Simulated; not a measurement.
# Timings for GeSiH3OF: LDA, CCSD(T) and more

GeSiH3OF (SMILES [F][GeH]1[O][SiH2]1) has 7 atoms, and is taken here as neutral and with spin multiplicity 1. A run at the CCSD(T)/def2-TZVPP level (194 basis functions) finished in 2.1 min, on 2 threads of an Arm Neoverse V1.

Neighbour distances include: Ge–Si 2.26 Å, Ge–F 1.74 Å, Ge–O 1.87 Å, Si–O 1.65 Å. Single points, run with an electronic-structure code. Hardware for each run: 2 threads of an Arm Neoverse V1.

| Method | Basis | Energy (hartree) | Correlation energy (hartree) | HOMO–LUMO gap (eV) | Dipole (D) | Wall time | Notes |
| --- | --- | --- | --- | --- | --- | --- | --- |
| LDA | def2-TZVPP (194 functions) | −2538.00693 | – | 3.72 | – | 1.5 s |  |
| revPBE-D4 | def2-TZVPP (194 functions) | −2543.23807 | – | 3.83 | – | 2.7 s |  |
| B97M-V | def2-TZVPP (194 functions) | −2542.98453 | – | 4.26 | – | 11 s |  |
| r²SCAN-D4 | def2-TZVPP (194 functions) | −2543.39564 | – | 4.27 | 2.70 | 6.5 s | also forces |
| BHLYP-D4 | def2-TZVPP (194 functions) | −2543.41449 | – | 7.69 | – | 4.3 s |  |
| HSE06-D4 | def2-TZVPP (194 functions) | −2542.93297 | – | 5.00 | – | 4.6 s |  |
| PBE0-D4 | def2-TZVPP (194 functions) | −2542.94639 | – | 5.76 | – | 3.8 s |  |
| B2PLYP | def2-TZVPP (194 functions) | −2542.91697 | – | – | – | 7.5 s | 16 frozen orbitals |
| MP2 | def2-QZVPP (363 functions) | −2541.71378 | −1.17195 | – | – | 23 s | 16 frozen orbitals |
| RPA@PBE | def2-TZVPP (194 functions) | −2541.74366 | −1.34074 | – | – | 6.0 s | 16 frozen orbitals |
| CCSD(T) | def2-TZVPP (194 functions) | −2541.38337 | −0.90175 | – | – | 2.1 min | 16 frozen orbitals |

On like hardware and at like settings, B2PLYP/def2-TZVPP took about 5.0 times as long as LDA/def2-TZVPP, RPA@PBE/def2-TZVPP about 4.0 times and CCSD(T)/def2-TZVPP about 83 times. No ratio to LDA/def2-TZVPP is drawn for r²SCAN-D4/def2-TZVPP or MP2/def2-QZVPP, since the runs differ in settings.

The CCSD(T)/def2-TZVPP run was launched with `dft run in.yaml --threads 2 --pin off --events-out ev --progress --plain --max-ram 4352MiB`.

Times are wall-clock times, each measured once on a host shared with other jobs, which makes it rough. The program was a development build of December 2026, and later builds may differ in speed. Unless noted, its times include a search for a lower state from other starts. The results hold for the settings shown, and need not be converged.
